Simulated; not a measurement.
# The cost of calculations on CH5ClGeOSi

CH5ClGeOSi (SMILES O=C[SiH](Cl)[GeH3]) has 10 atoms, and is taken here as neutral and with spin multiplicity 1. A run at the CCSD(T)/def2-SVP level (121 basis functions) finished in 39 s, on 2 threads of an AMD EPYC (Zen 3). Every run below took under a minute.

Neighbour distances include: Ge–Si 2.39 Å, Si–Cl 2.09 Å, Si–C 1.95 Å, C–O 1.22 Å. Single points, run with an electronic-structure code. Hardware for each run: 2 threads of an AMD EPYC (Zen 3).

| Method | Basis | Energy (hartree) | Correlation energy (hartree) | Wall time | Notes |
| --- | --- | --- | --- | --- | --- |
| MP2 | def2-TZVPP (264 functions) | −2940.49210 | −0.95391 | 23 s | 21 frozen orbitals |
| CCSD(T) | def2-SVP (121 functions) | −2939.71403 | −0.84005 | 39 s | 21 frozen orbitals |

No cost ratio is given, since the runs differ in settings.

Another geometry was used too. Neighbour distances include: Ge–Si 2.34 Å, Si–Cl 2.00 Å, Si–C 1.92 Å, C–O 1.20 Å. Single point, run with an electronic-structure code. Settings: def2-SVP (121 functions); no search from other starts. r²SCAN-D4 took 5.4 s on 2 threads of an AMD EPYC (Zen 3). Result: energy −2942.34248 hartree, HOMO–LUMO gap 3.27 eV.

The CCSD(T)/def2-SVP run was launched with `dft run input.yaml --threads 2 --pin off --max-ram 5220MiB --events-out events.jsonl --progress --plain --runs-dir runs`.

Each time is the wall time of a single run on a shared host, where other jobs can slow it. The times of the program are those of a development build of December 2026. Unless noted, its times include a search for a lower state from other starts. The results hold for the settings shown, and need not be converged.
